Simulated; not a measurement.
# C3Si4: results and run times by method

C3Si4 has 7 atoms, and is taken here as neutral and with spin multiplicity 1. A run at the CCSD(T)/def2-TZVPP level (261 basis functions) needed 8.7 min, on 4 threads of an Arm Neoverse V1, building on an earlier run. Every run below took under ten minutes.

Neighbour distances: Si–Si 2.23 to 2.62 Å, Si–C 1.77 to 2.08 Å, C–C 1.31 to 1.35 Å. Single points, computed with an electronic-structure code. Settings: no search from other starts. Each run used 4 threads of an Arm Neoverse V1.

| Method | Basis | Energy (hartree) | Correlation energy (hartree) | HOMO–LUMO gap (eV) | Dipole (D) | Wall time | Notes |
| --- | --- | --- | --- | --- | --- | --- | --- |
| BLYP-D4 | def2-TZVP (241 functions) | −1272.19254 | – | 2.43 | – | 3.2 s | started from an earlier run |
| PBE-D4 | def2-TZVP (241 functions) | −1271.49627 | – | 2.48 | – | 3.3 s | started from an earlier run |
| r²SCAN-D4 | def2-TZVP (241 functions) | −1272.02603 | – | 2.73 | – | 7.0 s | started from an earlier run |
| HF | STO-3G (51 functions) | −1254.26409 | – | 9.29 | – | 0.20 s |  |
| BHLYP-D4 | def2-TZVP (241 functions) | −1272.10091 | – | 5.42 | – | 6.0 s | started from an earlier run |
| PBE0-D4 | def2-TZVP (241 functions) | −1271.57687 | – | 3.97 | 2.09 | 9.0 s | started from an earlier run; also forces |
| ωB97M-V | def2-TZVP (241 functions) | −1272.07751 | – | 7.54 | – | 17 s | started from an earlier run |
| MP2 | def2-TZVP (241 functions) | −1270.06326 | −0.90209 | – | – | 4.5 s | 23 frozen orbitals; started from an earlier run |
| RPA@PBE | def2-TZVP (241 functions) | −1270.49669 | −1.41363 | – | – | 6.5 s | 23 frozen orbitals; started from an earlier run |
| CCSD(T) | def2-TZVPP (261 functions) | −1270.13902 | −0.97759 | – | – | 8.7 min | 23 frozen orbitals; started from an earlier run |

No ratio to PBE-D4/def2-TZVP is drawn for the higher levels, because of different settings or a start from an earlier run.

The CCSD(T)/def2-TZVPP run was launched with `dft run in.yaml --threads 4 --pin off --events-out ev --progress --plain --max-ram 4787MiB`.

Each time is the wall time of a single run on a host shared with other jobs, which makes it rough. The times of the program are those of a development build of December 2026. The results hold for the settings shown, and need not be converged.
